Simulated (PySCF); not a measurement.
How long does PBE0 take for C5H13PSe?

C5H13PSe (SMILES CC(C)P(C)(C)=[Se]) has 20 atoms, and is taken here as neutral and with spin multiplicity 1. An NMR calculation at the PBE0/pcSseg-1 level (215 basis functions) finished in 57 s in PySCF, on 1 thread of an Intel Xeon Platinum 8488C (Sapphire Rapids). Every run below took under five minutes.

Neighbour distances: P–Se 2.10 Å, C–P 1.82 to 1.85 Å, C–C 1.52 Å, C–H 1.10 to 1.11 Å. TDDFT calculation with polarisability, computed with PySCF 2.14.0 (with in-house routines). Settings: def2-SVPD (269 functions); density fitting; continuum solvent, acetone. ωB97X-D (6 singlets) took 92 s on 1 thread of an Intel Xeon Platinum 8488C (Sapphire Rapids). Result: lowest singlet excitation 5.31 eV, HOMO–LUMO gap 9.72 eV.

The geometry is the same as above. NMR calculation, computed with PySCF 2.14.0 (with in-house routines). Settings: pcSseg-1 (215 functions); density fitting; continuum solvent, dichloromethane. PBE0 took 57 s on 1 thread of an Intel Xeon Platinum 8488C (Sapphire Rapids). Result: mean C shielding 162.0 ppm, mean H shielding 29.84 ppm, HOMO–LUMO gap 7.13 eV.

Each time is the wall time of a single run on a host shared with other jobs, which makes it rough. The results hold for the settings shown, and need not be converged.
